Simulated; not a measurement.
Timings for W3N3: PBE, RPA@PBE and more

W3N3 has 6 atoms, and is taken here as neutral and with spin multiplicity 2. A run at the RPA@PBE/def2-TZVP level (213 basis functions) needed 17 s, on 4 threads of an Arm Neoverse V1, building on an earlier run.

Neighbour distances: W–W 2.52 to 2.58 Å, W–N 1.84 to 1.94 Å. Single points, computed with an electronic-structure code. Settings: def2-TZVP (213 functions); unrestricted; no search from other starts; core potential; started from an earlier run. Each run used 4 threads of an Arm Neoverse V1.

Method        Energy (hartree)  Correlation energy (hartree)  Dipole (D)  Wall time  Notes
PBE-D4        −365.57032        –                             –           8.5 s
r²SCAN-D4     −365.60884        –                             –           49 s
CAM-B3LYP-D4  −365.28316        –                             –           35 s
PBE0-D4       −365.34360        –                             2.83        33 s       also forces
ωB97X-V       −365.32384        –                             –           1.9 min
MP2           −364.21936        −1.75938                      –           14 s       3 frozen orbitals
RPA@PBE       −364.81797        −2.59550                      –           17 s       3 frozen orbitals

No ratio to PBE-D4 is drawn for the higher levels, because of different settings or a start from an earlier run. ⟨S²⟩ of the unrestricted determinant reaches 4.04, against 0.75 for a pure spin state.

The RPA@PBE run was launched with:
    dft run in.yaml --threads 4 --pin off --events-out ev --progress --plain --max-ram 4787MiB

Each time is the wall time of a single run on a shared host, where other jobs can slow it. The times of the program are those of a development build of December 2026. The results hold for the settings shown, and need not be converged.
